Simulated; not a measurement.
# Pt3Ge: results and run times by method

The system is a crystal of composition Pt3Ge. A relaxation of cell and atoms at the r²SCAN level (4 atoms, 6×6×6 k mesh) needed 68 s, on 1 thread of an Arm Neoverse N1. Every run below took under five minutes.

Starting cell: 4 atoms, space group Fm-3m, edges of 4.524 Å, angles of 60°, 16.37 Å³ per atom. Relaxations of cell and atoms, computed with an electronic-structure code. Settings: a 6×6×6 k mesh; no spin polarisation.
- PBE (plane waves to 420 eV with PAW): 6.2 s on 1 thread of an Intel Xeon 6975P-C (Granite Rapids); relaxed volume 15.84 Å³/atom, no gap
- r²SCAN (plane waves to 500 eV with PAW): 68 s on 1 thread of an Arm Neoverse N1; relaxed volume 15.45 Å³/atom, no gap

No ratio is drawn from the two times, since the runs differ in hardware and settings.

The r²SCAN run was launched with `dft run input.yaml --threads 1 --pin off --max-ram 3072MiB --backend cpu --events-out ev --progress --plain --runs-dir out`.

Each time is the wall time of a single run on a host shared with other jobs, which makes it rough. The times of the program are those of a development build of December 2026. The results hold for the settings shown, and need not be converged.
